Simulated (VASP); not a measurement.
The cost of calculations on NH4F

The system is a periodic cell of composition NH4F. A run at the r²SCAN level (48 atoms, 3×3×3 k mesh) finished in 12 min in VASP, with 1 MPI rank on an Intel Xeon 6975P-C (Granite Rapids).

Cell: 48 atoms, space group R3c, edges of 7.235 Å, angles of 71.3°, 6.86 Å³ per atom. Single points with forces, stress and field gradients, computed with VASP 6.6.1. Settings: plane waves to 520 eV with PAW (F, H, N); a 3×3×3 k mesh; no spin polarisation. Hardware for each run: 1 MPI rank on an Intel Xeon 6975P-C (Granite Rapids).

Method  Gap (eV)  Pressure (GPa)  Largest force (eV/Å)  Wall time
LDA     6.21      0.9             0.712                 4.8 min
r²SCAN  7.00      0.3             0.021                 12 min

No ratio is drawn from the two times, because of possibly different loads on the hosts. From LDA to r²SCAN the gap goes from 6.21 to 7.00 eV. The time of r²SCAN includes a first step with PBE, which took 3.0 min. A busy host probably lengthened the runs of LDA and r²SCAN.

Each step of the r²SCAN run was launched with:
    mpirun -np 1 vasp_std > vasp.out

Times are wall-clock times, each measured once on a shared host, where other jobs can slow it. Gaps are read on the k mesh, which can miss the band edges. The results hold for the settings shown, and need not be converged.
